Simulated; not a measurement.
# The cost of calculations on AgSiSF2

The system is a crystal of composition AgSiSF2. A run at the r²SCAN level (5 atoms, 8×8×6 k mesh) took 32 s, on 1 thread of an Intel Xeon 6975P-C (Granite Rapids). Every run below took under five minutes.

Cell: 5 atoms, space group Cm, edges of 4.120, 4.120 and 6.538 Å, angles of 110.2°, 110.2° and 80.7°, 19.52 Å³ per atom. Single points with forces and stress, computed with an electronic-structure code. Settings: an 8×8×6 k mesh; no spin polarisation. Each run used 1 thread of an Intel Xeon 6975P-C (Granite Rapids).
- PBE (plane waves to 420 eV with PAW; also bands on a path, DOS, Bader charges, populations and fields on a grid): 93 s; no gap, pressure 0.0 GPa, largest force 0.004 eV/Å
- r²SCAN (plane waves to 500 eV with PAW): 32 s; no gap, pressure −2.4 GPa, largest force 0.540 eV/Å

No cost ratio is given, since the runs differ in settings.

The r²SCAN run was launched with `dft run input.yaml --threads 1 --pin off --max-ram 2560MiB --backend cpu --events-out ev --progress --plain --runs-dir out`.

Each time is the wall time of a single run on a host shared with other jobs, which makes it rough. The program was a development build of December 2026, and later builds may differ in speed. The results hold for the settings shown, and need not be converged.
